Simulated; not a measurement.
# C2H4Cl at 2 levels of theory: results, times and hardware

C2H4Cl (SMILES C[CH-]Cl) has 7 atoms, and is taken here with a charge of −1 and with spin multiplicity 3, which need not be its ground state. A run at the PBE0/def2-TZVPD level (156 basis functions) took 32 s, on 1 thread of an Intel Xeon at 2.5 GHz (Skylake/Cascade Lake). Every run below took under a minute.

Neighbour distances: C–Cl 1.97 Å, C–C 1.52 Å, C–H 1.11 to 1.13 Å. Single point, computed with an electronic-structure code. Settings: def2-TZVPD (156 functions); unrestricted. PBE0 took 32 s on 1 thread of an Intel Xeon at 2.5 GHz (Skylake/Cascade Lake). Result: energy −538.47904 hartree.

Another geometry was used too. Neighbour distances: C–Cl 1.89 Å, C–C 1.53 Å, C–H 1.10 to 1.13 Å. Single point, run with an electronic-structure code. Settings: def2-SVPD (99 functions); unrestricted; no search from other starts. r²SCAN-D4 took 9.6 s on 1 thread of an Intel Xeon at 2.5 GHz (Skylake/Cascade Lake). Result: energy −538.40651 hartree.

The PBE0/def2-TZVPD run was launched with `dft run input.yaml --threads 1 --pin off --max-ram 2610MiB --events-out events.jsonl --progress --plain --runs-dir runs`.

Times are wall-clock times, each measured once on a shared host, where other jobs can slow it. The times of the program are those of a development build of December 2026. Unless noted, its times include a search for a lower state from other starts. The results hold for the settings shown, and need not be converged.
